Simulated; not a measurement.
# C3H8B2OSi: results and run times by method

C3H8B2OSi (SMILES BOBC#CC[SiH3]) has 15 atoms, and is taken here as neutral and with spin multiplicity 1. A run at the CCSD(T)/def2-SVP level (142 basis functions) finished in 25 s, on 4 threads of an Arm Neoverse V1.

Neighbour distances include: Si–C 1.91 Å, B–O 1.33 to 1.35 Å, C–C 1.23 to 1.44 Å, B–C 1.52 Å. Single points, run with an electronic-structure code. Each run used 4 threads of an Arm Neoverse V1.

| Method | Basis | Energy (hartree) | Correlation energy (hartree) | Wall time | Notes |
| --- | --- | --- | --- | --- | --- |
| MP2 | def2-TZVPP (340 functions) | −532.58088 | −1.02080 | 8.1 s | 11 frozen orbitals |
| CCSD(T) | def2-SVP (142 functions) | −532.11487 | −0.93015 | 25 s | 11 frozen orbitals |

No ratio is drawn from the two times, since the runs differ in settings.

Another geometry was used too. Neighbour distances include: Si–C 1.91 Å, B–O 1.29 to 1.31 Å, C–C 1.21 to 1.44 Å, B–C 1.52 Å. Single point, computed with an electronic-structure code. Settings: def2-SVP (142 functions); no search from other starts. r²SCAN-D4 took 2.2 s on 4 threads of an Arm Neoverse V1. Result: energy −533.10679 hartree.

The CCSD(T)/def2-SVP run was launched with `dft run input.yaml --threads 4 --pin off --max-ram 7830MiB --events-out events.jsonl --progress --plain --runs-dir runs`.

Each time is the wall time of a single run on a host shared with other jobs, which makes it rough. The program was a development build of December 2026, and later builds may differ in speed. Unless noted, its times include a search for a lower state from other starts. The results hold for the settings shown, and need not be converged.
